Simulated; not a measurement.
# C12H31N3Sn: results and run times by method

C12H31N3Sn has 47 atoms, and is taken here as neutral and with spin multiplicity 1. A run at the RPA@PBE/def2-SVP level (391 basis functions) needed 8.5 s, on one NVIDIA H100 GPU and 2 threads of an AMD EPYC 7R13 (Zen 3), building on an earlier run.

Neighbour distances include: Sn–N 2.08 Å, C–N 1.48 Å, C–C 1.54 to 1.55 Å, Sn–H 1.72 Å. Single points, computed with an electronic-structure code. Settings: core potential. Hardware for each run: one NVIDIA H100 GPU and 2 threads of an AMD EPYC 7R13 (Zen 3).

| Method | Basis | Energy (hartree) | Correlation energy (hartree) | HOMO–LUMO gap (eV) | Wall time | Notes |
| --- | --- | --- | --- | --- | --- | --- |
| PBE-D4 | def2-SVP (391 functions) | −853.20435 | – | 4.16 | 3.7 s | no search from other starts; started from an earlier run |
| r²SCAN-D4 | def2-TZVP (701 functions) | −854.45856 | – | 4.55 | 8.5 s | no search from other starts; density fitting; started from an earlier run |
| HF | def2-TZVP (701 functions) | −849.38066 | – | – | 4.6 s | density fitting |
| HSE06-D4 | def2-TZVP (701 functions) | −853.97349 | – | 5.49 | 5.5 s | no search from other starts; density fitting; started from an earlier run |
| PBE0-D4 | def2-SVP (391 functions) | −853.32252 | – | 6.51 | 6.5 s | no search from other starts; started from an earlier run |
| MP2 | def2-SVP (391 functions) | −851.08319 | −2.39842 | – | 5.5 s | 19 frozen orbitals; no search from other starts; started from an earlier run |
| RPA@PBE | def2-SVP (391 functions) | −852.49788 | −3.95322 | – | 8.5 s | 19 frozen orbitals; no search from other starts; started from an earlier run |

No ratio to PBE-D4/def2-SVP is drawn for the higher levels, because of different settings or a start from an earlier run.

The RPA@PBE/def2-SVP run was launched with `dft run in.yaml --threads 2 --pin off --events-out ev --progress --plain --max-ram 32768MiB --backend cuda --devices 0, --max-vram 18GiB`.

Times are wall-clock times, each measured once on a host shared with other jobs, which makes it rough. Other jobs may have used the GPU too. The times of the program are those of a development build of December 2026. Unless noted, its times include a search for a lower state from other starts. Results belong to these settings; their convergence is not shown here.
